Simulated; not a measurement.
# GeICl3: results and run times by method

GeICl3 has 5 atoms, and is taken here with a charge of +1 and with spin multiplicity 2. A run at the CCSD(T)/def2-SVP level (112 basis functions) needed 16 s, on one NVIDIA H100 GPU and 2 threads of an AMD EPYC 7R13 (Zen 3), building on an earlier run. Every run below took under a minute.

Neighbour distances: Ge–I 2.48 Å, Ge–Cl 2.13 Å. Single points, computed with an electronic-structure code. Settings: unrestricted; no search from other starts; core potential.
- PBE-D4 (def2-TZVP, 209 functions; started from an earlier run): 31 s on 2 threads of an AMD EPYC 7R13 (Zen 3); energy −3754.28393 hartree
- HF (def2-TZVP, 209 functions; started from an earlier run): 54 s on 2 threads of an AMD EPYC 7R13 (Zen 3); energy −3750.38950 hartree
- PBE0-D4 (def2-TZVP, 209 functions): 30 s on 2 threads of an AMD EPYC 7R13 (Zen 3); energy −3754.45708 hartree
- CCSD(T) (def2-SVP, 112 functions; 28 frozen orbitals; started from an earlier run): 16 s on one NVIDIA H100 GPU and 2 threads of an AMD EPYC 7R13 (Zen 3); energy −3750.39946 hartree, correlation energy −0.76839 hartree

No ratio to PBE-D4/def2-TZVP is drawn for PBE0-D4/def2-TZVP or CCSD(T)/def2-SVP, since the runs differ in hardware or settings. A busy host probably lengthened the run of CCSD(T)/def2-SVP.

The CCSD(T)/def2-SVP run was launched with `dft run in.yaml --threads 2 --pin off --events-out ev --progress --plain --max-ram 32768MiB --backend cuda --devices 0, --max-vram 18GiB`.

Each time is the wall time of a single run on a host shared with other jobs, which makes it rough. Other jobs may have used the GPU too. The program was a development build of December 2026, and later builds may differ in speed. The results hold for the settings shown, and need not be converged.
